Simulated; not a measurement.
# The cost of calculations on C2H5B2

C2H5B2 (SMILES [BH2-]=C1BC1) has 9 atoms, and is taken here with a charge of −1 and with spin multiplicity 1. A run at the r²SCAN-D4/def2-SVPD level (120 basis functions) finished in 3.3 s, on 2 threads of an Arm Neoverse N1. Every run below took under ten seconds.

Neighbour distances: C–C 1.53 Å, B–C 1.45 to 1.57 Å, C–H 1.10 Å, B–H 1.18 to 1.21 Å. Single points, computed with an electronic-structure code. Each run used 2 threads of an Arm Neoverse N1.

| Method | Basis | Energy (hartree) | HOMO–LUMO gap (eV) | Wall time | Notes |
| --- | --- | --- | --- | --- | --- |
| r²SCAN-D4 | def2-SVPD (120 functions) | −128.69486 | 3.28 | 3.3 s | no search from other starts |
| HF | STO-3G (25 functions) | −126.25252 | – | 0.18 s |  |

No cost ratio is given, since the runs differ in settings.

The r²SCAN-D4/def2-SVPD run was launched with `dft run input.yaml --threads 2 --pin off --max-ram 4350MiB --events-out events.jsonl --progress --plain --runs-dir runs`.

Each time is the wall time of a single run on a host shared with other jobs, which makes it rough. The program was a development build of December 2026, and later builds may differ in speed. Unless noted, its times include a search for a lower state from other starts. Results belong to these settings; their convergence is not shown here.
